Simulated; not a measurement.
# C5H5BrClF: results and run times by method

C5H5BrClF (SMILES CC1(Cl)C=CC1(F)Br) has 13 atoms, and is taken here as neutral and with spin multiplicity 1. A run at the r²SCAN-D4/def2-SVP level (159 basis functions) took 2.7 s, on 4 threads of an Arm Neoverse V1.

Neighbour distances include: C–Br 1.95 Å, C–Cl 1.78 Å, C–F 1.36 Å, C–C 1.33 to 1.57 Å. Single points, run with an electronic-structure code. Each run used 4 threads of an Arm Neoverse V1.

| Method | Basis | Energy (hartree) | Wall time | Notes |
| --- | --- | --- | --- | --- |
| r²SCAN-D4 | def2-SVP (159 functions) | −3326.81812 | 2.7 s | no search from other starts |
| HF | STO-3G (62 functions) | −3287.16883 | 0.34 s |  |

No cost ratio is given, since the runs differ in settings.

The r²SCAN-D4/def2-SVP run was launched with `dft run input.yaml --threads 4 --pin off --max-ram 7830MiB --events-out events.jsonl --progress --plain --runs-dir runs`.

Each time is the wall time of a single run on a host shared with other jobs, which makes it rough. The program was a development build of December 2026, and later builds may differ in speed. Unless noted, its times include a search for a lower state from other starts. Results belong to these settings; their convergence is not shown here.
